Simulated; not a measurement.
# SrMg2 at 2 levels of theory: results, times and hardware

The system is a crystal of composition SrMg2. A run at the r²SCAN level (6 atoms, 6×6×6 k mesh) needed 3.9 s, on 1 thread of an AMD EPYC 9R45 (Zen 5). Every run below took under a minute.

Cell: 6 atoms, space group Fd-3m, edges of 6.438 Å, angles of 60°, 31.45 Å³ per atom. Single points with forces and stress, run with an electronic-structure code. Settings: a 6×6×6 k mesh; no spin polarisation. Hardware for each run: 1 thread of an AMD EPYC 9R45 (Zen 5).
- PBE (plane waves to 420 eV with PAW; also bands on a path, DOS, Bader charges and populations): 20 s; no gap, pressure 0.0 GPa
- r²SCAN (plane waves to 500 eV with PAW): 3.9 s; no gap, pressure 0.0 GPa

No ratio is drawn from the two times, since the runs differ in settings.

The r²SCAN run was launched with `dft run input.yaml --threads 1 --pin off --max-ram 2560MiB --backend cpu --events-out ev --progress --plain --runs-dir out`.

Times are wall-clock times, each measured once on a shared host, where other jobs can slow it. The times of the program are those of a development build of December 2026. Results belong to these settings; their convergence is not shown here.
